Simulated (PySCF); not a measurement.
# The cost of calculations on C6H10F2S2

C6H10F2S2 (SMILES CSC1CSC(F)C(F)C1) has 20 atoms, and is taken here as neutral and with spin multiplicity 1. An NMR calculation at the B3LYP/cc-pVDZ level (198 basis functions) took 38 s in PySCF, on 1 thread of an Arm Neoverse V1. Every run below took under a minute.

Neighbour distances: C–S 1.79 to 1.82 Å, C–F 1.37 to 1.38 Å, C–C 1.52 to 1.53 Å, C–H 1.09 to 1.10 Å. NMR calculation, computed with PySCF 2.14.0 (with in-house routines). Settings: cc-pVDZ (198 functions); density fitting. B3LYP took 38 s on 1 thread of an Arm Neoverse V1. Result: mean C shielding 140.2 ppm, mean H shielding 28.94 ppm, HOMO–LUMO gap 6.95 eV.

The geometry is the same as above. Single point, computed with PySCF 2.14.0 (with in-house routines). Settings: pcseg-1 (198 functions); density fitting. BP86 took 37 s on 1 thread of an Arm Neoverse V1. Result: energy −1230.68938 hartree, HOMO–LUMO gap 5.07 eV, dipole 1.20 D.

Each time is the wall time of a single run on a host shared with other jobs, which makes it rough. The results hold for the settings shown, and need not be converged.
